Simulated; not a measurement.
# The cost of calculations on C3H4CuFN2

C3H4CuFN2 has 11 atoms, and is taken here as neutral and with spin multiplicity 3, which need not be its ground state. A run at the PBE0-D4/def2-TZVP level (255 basis functions) needed 43 s, on 4 threads of an Intel Xeon at 2.7 GHz. Every run below took under a minute.

Neighbour distances include: Cu–F 1.75 Å, Cu–N 1.85 Å, N–N 1.35 Å, C–N 1.35 to 1.36 Å. Single points, computed with an electronic-structure code. Settings: def2-TZVP (255 functions); unrestricted; no search from other starts. Hardware for each run: 4 threads of an Intel Xeon at 2.7 GHz.

| Method | Energy (hartree) | Wall time | Notes |
| --- | --- | --- | --- |
| PBE-D4 | −1966.03601 | 8.0 s | started from an earlier run |
| r²SCAN-D4 | −1966.45657 | 11 s | started from an earlier run |
| PBE0-D4 | −1966.02287 | 43 s |  |

No ratio to PBE-D4 is drawn for r²SCAN-D4 or PBE0-D4, because of different settings or a start from an earlier run.

The PBE0-D4 run was launched with `dft run in.yaml --threads 4 --pin off --events-out ev --progress --plain --max-ram 4787MiB`.

Times are wall-clock times, each measured once on a host shared with other jobs, which makes it rough. The times of the program are those of a development build of December 2026. The results hold for the settings shown, and need not be converged.
